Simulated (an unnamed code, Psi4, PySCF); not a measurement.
# What CCSD(T) cost for H2S3

H2S3 (SMILES SSS) has 5 atoms, and is taken here as neutral and with spin multiplicity 1. A run at the CCSD(T)/def2-TZVPP level (154 basis functions) needed 13 s in the unnamed code, on 2 threads of an Arm Neoverse V2.

Neighbour distances: S–S 2.05 Å, S–H 1.35 Å. Single points, run with the unnamed code. Hardware for each run: 2 threads of an Arm Neoverse V2.

| Method | Basis | Energy (hartree) | Correlation energy (hartree) | HOMO–LUMO gap (eV) | Dipole (D) | Wall time | Notes |
| --- | --- | --- | --- | --- | --- | --- | --- |
| LDA | def2-TZVPP (154 functions) | −1191.71249 | – | 3.94 | – | 0.70 s |  |
| BLYP-D4 | def2-TZVPP (154 functions) | −1195.83424 | – | 4.03 | – | 1.1 s |  |
| B97M-V | def2-TZVPP (154 functions) | −1195.51983 | – | 4.67 | – | 4.6 s |  |
| r²SCAN-D4 | def2-TZVPP (154 functions) | −1195.74646 | – | 4.49 | 1.77 | 3.1 s | also forces |
| HSE06-D4 | def2-TZVPP (154 functions) | −1195.39333 | – | 5.44 | – | 1.9 s |  |
| PBE0-D4 | def2-TZVPP (154 functions) | −1195.41537 | – | 6.21 | – | 1.6 s |  |
| ωB97X-V | def2-TZVPP (154 functions) | −1195.63984 | – | 10.74 | – | 4.4 s |  |
| B2PLYP | def2-TZVPP (154 functions) | −1195.44212 | – | – | – | 2.8 s | 15 frozen orbitals |
| MP2 | def2-QZVPP (270 functions) | −1194.40949 | −0.57860 | – | – | 6.5 s | 15 frozen orbitals |
| RPA@PBE | def2-TZVPP (154 functions) | −1194.65486 | −0.90549 | – | – | 2.2 s | 15 frozen orbitals |
| CCSD(T) | def2-TZVPP (154 functions) | −1194.40151 | −0.60537 | – | – | 13 s | 15 frozen orbitals |

At the same numerical settings on the same kind of machine, B2PLYP/def2-TZVPP took about 2.4 times as long as BLYP-D4/def2-TZVPP, RPA@PBE/def2-TZVPP about 1.9 times and CCSD(T)/def2-TZVPP about 11 times. No ratio to BLYP-D4/def2-TZVPP is drawn for r²SCAN-D4/def2-TZVPP or MP2/def2-QZVPP, since the runs differ in settings.

Another geometry was used too. Neighbour distances: S–S 2.05 Å, S–H 1.34 Å. Single points, run with PySCF 2.14.0. Settings: STO-3G (29 functions). Each run used 1 thread of an AMD EPYC 9R45 (Zen 5).

| Method | Energy (hartree) | Correlation energy (hartree) | HOMO–LUMO gap (eV) | Dipole (D) | Notes |
| --- | --- | --- | --- | --- | --- |
| PBE | −1181.96316 | – | 4.97 | 0.31 |  |
| r²SCAN | −1182.47435 | – | 5.51 | 0.32 |  |
| PBE0 | −1182.13458 | – | 7.56 | 0.34 |  |
| B2PLYP | −1182.02965 | – | – | – | 15 frozen orbitals |
| MP2 | −1180.74218 | −0.06871 | – | – | 15 frozen orbitals |
| CISD | −1180.76514 | −0.09167 | – | – | 15 frozen orbitals |
| CCSD(T) | −1180.77090 | −0.09743 | – | – | 15 frozen orbitals |
| CCSDT(Q) | −1180.77123 | −0.09776 | – | – | 15 frozen orbitals |

No ratio to PBE is drawn for the higher levels, because of a very short run. CCSDT(Q) lies 0.33 millihartree below CCSD(T).

The geometry is the same as just above. Single points, computed with Psi4 1.11.

| Method | Basis | Energy (hartree) | Correlation energy (hartree) | HOMO–LUMO gap (eV) | Dipole (D) | Notes |
| --- | --- | --- | --- | --- | --- | --- |
| BP86 | pcseg-2 (130 functions) | −1195.98227 | – | 4.04 | 0.53 |  |
| r²SCAN | def2-SVPD (97 functions) | −1195.33910 | – | 4.39 | 0.54 | also forces |
| HF | def2-SVP (64 functions) | −1193.36784 | – | 13.20 | 0.59 | also forces |
| PBE0 | def2-SVP (64 functions) | −1194.98136 | – | 6.36 | 0.57 |  |
| DSD-PBEP86 | 6-311+G** (102 functions) | −1194.81293 | – | – | – | 15 frozen orbitals; density fitting for correlation |
| MP3 | 6-311+G** (102 functions) | −1194.19810 | −0.43187 | – | – | 15 frozen orbitals |
| CCSD(T) | DZ (58 functions) | −1193.74159 | −0.20570 | – | – | 15 frozen orbitals; Cholesky decomposition; Cholesky for correlation; Cartesian functions |

No ratio to BP86/pcseg-2 is drawn for the higher levels, since the runs differ in hardware or settings.

The CCSD(T)/def2-TZVPP run was launched with `dft run in.yaml --threads 2 --pin off --events-out ev --progress --plain --max-ram 4352MiB`.

Each time is the wall time of a single run on a shared host, where other jobs can slow it. The unnamed code was a development build of December 2026, and later builds may differ in speed. Unless noted, its times include a search for a lower state from other starts. Results belong to these settings; their convergence is not shown here.
